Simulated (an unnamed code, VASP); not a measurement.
The cost of calculations on PbTeBr6

The system is a crystal of composition PbTeBr6. A relaxation of cell and atoms at the r²SCAN+rVV10 level (8 atoms, 4×4×4 k mesh) took 1.8 min in the unnamed code, on 4 threads of an Arm Neoverse V1.

Starting cell: 8 atoms, space group R-3m, edges of 8.418 Å, angles of 111.7°, 52.14 Å³ per atom. Relaxation of cell and atoms, computed with the unnamed code. Settings: plane waves to 500 eV with PAW; a 4×4×4 k mesh; no spin polarisation. r²SCAN+rVV10 took 1.8 min on 4 threads of an Arm Neoverse V1. Result: relaxed volume 51.19 Å³/atom, gap 2.73 eV.

The cell is the same as at the start above. Single point with forces and stress, run with VASP 6.6.1. Settings: plane waves to 500 eV with PAW (Br, Pb_d, Te); a 4×4×4 k mesh; no spin polarisation; PBEsol. Result: gap 2.57 eV, pressure 0.0 GPa, largest force 0.009 eV/Å.

The r²SCAN+rVV10 run was launched with:
    dft run input.yaml --threads 4 --pin off --max-ram 4608MiB --backend cpu --events-out ev --progress --plain --runs-dir out

Each time is the wall time of a single run on a shared host, where other jobs can slow it. The unnamed code was a development build of December 2026, and later builds may differ in speed. Gaps are read on the k mesh, which can miss the band edges. The results hold for the settings shown, and need not be converged.
